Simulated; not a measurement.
CH2F2GaO at 2 levels of theory: results, times and hardware

CH2F2GaO (SMILES [CH2+][O][Ga]([F])[F]) has 7 atoms, and is taken here with a charge of +1 and with spin multiplicity 3, which need not be its ground state. A run at the PBE0/def2-TZVPD level (229 basis functions) took 12 s, on 1 thread of an Intel Xeon 6975P-C (Granite Rapids). Every run below took under a minute.

Neighbour distances: Ga–F 1.70 to 1.71 Å, Ga–O 1.97 Å, C–O 1.24 Å, C–H 1.10 Å. Single point, computed with an electronic-structure code. Settings: def2-TZVPD (229 functions); unrestricted. PBE0 took 12 s on 1 thread of an Intel Xeon 6975P-C (Granite Rapids). Result: energy −2238.26002 hartree.

Another geometry was used too. Neighbour distances: Ga–F 1.73 to 1.75 Å, Ga–O 2.11 Å, C–O 1.21 Å, C–H 1.11 Å. Single point, run with an electronic-structure code. Settings: def2-SVP (98 functions); unrestricted; no search from other starts. r²SCAN-D4 took 4.2 s on 1 thread of an Intel Xeon 6975P-C (Granite Rapids). Result: energy −2238.04139 hartree.

The PBE0/def2-TZVPD run was launched with:
    dft run input.yaml --threads 1 --pin off --max-ram 2610MiB --events-out events.jsonl --progress --plain --runs-dir runs

Times are wall-clock times, each measured once on a shared host, where other jobs can slow it. The times of the program are those of a development build of December 2026. Unless noted, its times include a search for a lower state from other starts. The results hold for the settings shown, and need not be converged.
